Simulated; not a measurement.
# CH7Ge: results and run times by method

CH7Ge has 9 atoms, and is taken here as neutral and with spin multiplicity 2. A run at the MP2/def2-QZVPP level (356 basis functions) took 11 s, on 4 threads of an Arm Neoverse V1. Every run below took under a minute.

Neighbour distances: Ge–H 1.54 Å, C–H 1.09 Å. No bond of normal length joins CH4 and GeH3, which come within 2.23 Å. The geometry need not be a minimum. Single points, computed with an electronic-structure code. Settings: cc-pVDZ (76 functions).

| Method | Energy (hartree) | Correlation energy (hartree) | Wall time | Hardware | Notes |
| --- | --- | --- | --- | --- | --- |
| PBE | −2118.82350 | – | 1.8 s | 1 thread, AMD EPYC 7R13 (Zen 3) | unrestricted |
| revPBE | −2119.04322 | – | 1.9 s | 1 thread, AMD EPYC 7R13 (Zen 3) | unrestricted |
| B97M-V | −2118.82422 | – | 7.5 s | 1 thread, AMD EPYC 7R13 (Zen 3) | unrestricted |
| r²SCAN | −2119.17472 | – | 4.1 s | 1 thread, AMD EPYC 7R13 (Zen 3) | unrestricted |
| HF | −2117.21503 | – | 1.1 s | 1 thread, AMD EPYC 7R13 (Zen 3) | unrestricted |
| B3LYP | −2119.27088 | – | 2.6 s | 1 thread, AMD EPYC 7R13 (Zen 3) | unrestricted |
| PBE0 | −2118.89695 | – | 2.6 s | 1 thread, AMD EPYC 7R13 (Zen 3) | unrestricted |
| ωB97M-V | −2119.04344 | – | 9.0 s | 1 thread, AMD EPYC 7R13 (Zen 3) | unrestricted |
| B2PLYP | −2118.73253 | – | 2.7 s | 1 thread, AMD EPYC 7R13 (Zen 3) | 15 frozen orbitals; unrestricted |
| RPA@PBE | −2117.68927 | −0.50272 | 2.4 s | 1 thread, AMD EPYC 7R13 (Zen 3) | 15 frozen orbitals; unrestricted |
| MRCISD+Q(9,9) | −2117.52716 | – | 8.5 s | 1 × NVIDIA H100 + 2 threads, AMD EPYC 7R13 (Zen 3) | frozen core; restricted open-shell |
| CCSD(T) | −2117.52769 | −0.31266 | 3.8 s | 1 thread, AMD EPYC 7R13 (Zen 3) | 15 frozen orbitals; unrestricted |
| CCSDT(Q) | −2117.52893 | −0.31390 | 10 s | 1 × NVIDIA H100 + 2 threads, AMD EPYC 7R13 (Zen 3) | 15 frozen orbitals; unrestricted |

No ratio to PBE is drawn for the higher levels, because of different hardware or settings or searches for a lower state. CCSDT(Q) lies 1.24 millihartree below CCSD(T).

Another geometry was used too. Neighbour distances: Ge–H 1.54 Å, C–H 1.08 Å. No bond of normal length joins GeH4 and CH3, which come within 2.87 Å. Single points, computed with an electronic-structure code. Settings: unrestricted. Hardware for each run: 4 threads of an Arm Neoverse V1.

| Method | Basis | Energy (hartree) | Correlation energy (hartree) | Wall time | Notes |
| --- | --- | --- | --- | --- | --- |
| PBE-D4 | def2-TZVPP (177 functions) | −2118.85098 | – | 1.6 s |  |
| MP2 | def2-QZVPP (356 functions) | −2118.01381 | −0.71275 | 11 s | 10 frozen orbitals |

No ratio is drawn from the two times, since the runs differ in settings.

The MP2/def2-QZVPP run was launched with `dft run in.yaml --threads 4 --pin off --events-out ev --progress --plain --max-ram 9574MiB`.

Each time is the wall time of a single run on a host shared with other jobs, which makes it rough. Other jobs may have used the GPU too. The program was a development build of December 2026, and later builds may differ in speed. Unless noted, its times include a search for a lower state from other starts. The results hold for the settings shown, and need not be converged.
